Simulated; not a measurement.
# Timings for CH5ClGeOSi: RPBE and revPBE0

CH5ClGeOSi has 10 atoms, and is taken here with a charge of −1 and with spin multiplicity 2. A run at the revPBE0-D3(BJ)/def2-SVPD level (172 basis functions) took 36 s, on 4 threads of an Arm Neoverse V2.

Neighbour distances include: Ge–Si 2.22 Å, C–Cl 1.89 Å, Si–O 1.46 Å, Si–C 1.99 Å. The geometry need not be a minimum. Single point with forces, computed with an electronic-structure code. Settings: def2-SVPD (172 functions); unrestricted. revPBE0-D3(BJ) took 36 s on 4 threads of an Arm Neoverse V2. Result: energy −2941.98181 hartree.

Another geometry was used too. Neighbour distances include: Ge–Si 2.39 Å, C–Cl 1.71 Å, Si–O 1.71 Å, Si–C 1.81 Å. The geometry need not be a minimum. Single point with forces, run with an electronic-structure code. Settings: ANO-RCC-VTZP (241 functions); unrestricted; density fitting. RPBE took 20 s on 4 threads of an Arm Neoverse V2. Result: energy −2966.88367 hartree.

The revPBE0-D3(BJ)/def2-SVPD run was launched with `dft run in.yaml --threads 4 --pin off --events-out ev --progress --plain --max-ram 10444MiB`.

Each time is the wall time of a single run on a shared host, where other jobs can slow it. The program was a development build of December 2026, and later builds may differ in speed. Unless noted, its times include a search for a lower state from other starts. Results belong to these settings; their convergence is not shown here.
